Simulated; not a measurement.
# Timings for C6H7Br: HF and r²SCAN

C6H7Br (SMILES C=CC(=C)C(=C)Br) has 14 atoms, and is taken here as neutral and with spin multiplicity 1. A run at the r²SCAN-D4/def2-SVP level (151 basis functions) needed 2.2 s, on 2 threads of an Intel Xeon 6975P-C (Granite Rapids).

Neighbour distances: C–Br 1.92 Å, C–C 1.32 to 1.47 Å, C–H 1.08 Å. Single points, run with an electronic-structure code. Each one ran with 2 threads of an Intel Xeon 6975P-C (Granite Rapids).
- r²SCAN-D4 (def2-SVP, 151 functions; no search from other starts): 2.2 s; energy −2806.30332 hartree, HOMO–LUMO gap 3.83 eV
- HF (STO-3G, 55 functions): 0.32 s; energy −2773.04832 hartree

No cost ratio is given, since the runs differ in settings.

The r²SCAN-D4/def2-SVP run was launched with `dft run input.yaml --threads 2 --pin off --max-ram 5220MiB --events-out events.jsonl --progress --plain --runs-dir runs`.

Times are wall-clock times, each measured once on a shared host, where other jobs can slow it. The times of the program are those of a development build of December 2026. Unless noted, its times include a search for a lower state from other starts. Results belong to these settings; their convergence is not shown here.
